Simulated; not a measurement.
C3HF5O: results and run times by method

C3HF5O (SMILES FC(F)(F)C1OC1(F)F) has 10 atoms, and is taken here as neutral and with spin multiplicity 1. A run at the CCSD(T)/def2-SVP level (131 basis functions) took 44 s, on 4 threads of an Arm Neoverse V1.

Neighbour distances: C–F 1.33 to 1.34 Å, C–O 1.36 to 1.46 Å, C–C 1.46 to 1.51 Å, C–H 1.10 Å. Single points, run with an electronic-structure code. Each one ran with 4 threads of an Arm Neoverse V1.

Method   Basis                       Energy (hartree)  Correlation energy (hartree)  Wall time  Notes
MP2      def2-TZVPP (293 functions)  −688.43633        −1.93335                      8.1 s      9 frozen orbitals
CCSD(T)  def2-SVP (131 functions)    −687.19642        −1.54131                      44 s       9 frozen orbitals

No cost ratio is given, since the runs differ in settings.

Another geometry was used too. Neighbour distances: C–F 1.32 to 1.34 Å, C–O 1.34 to 1.42 Å, C–C 1.47 to 1.52 Å, C–H 1.09 Å. Single point, run with an electronic-structure code. Settings: def2-SVP (131 functions); no search from other starts. r²SCAN-D4 took 2.3 s on 4 threads of an Arm Neoverse V1. Result: energy −688.49427 hartree.

The CCSD(T)/def2-SVP run was launched with:
    dft run input.yaml --threads 4 --pin off --max-ram 7830MiB --events-out events.jsonl --progress --plain --runs-dir runs

Each time is the wall time of a single run on a shared host, where other jobs can slow it. The times of the program are those of a development build of December 2026. Unless noted, its times include a search for a lower state from other starts. The results hold for the settings shown, and need not be converged.
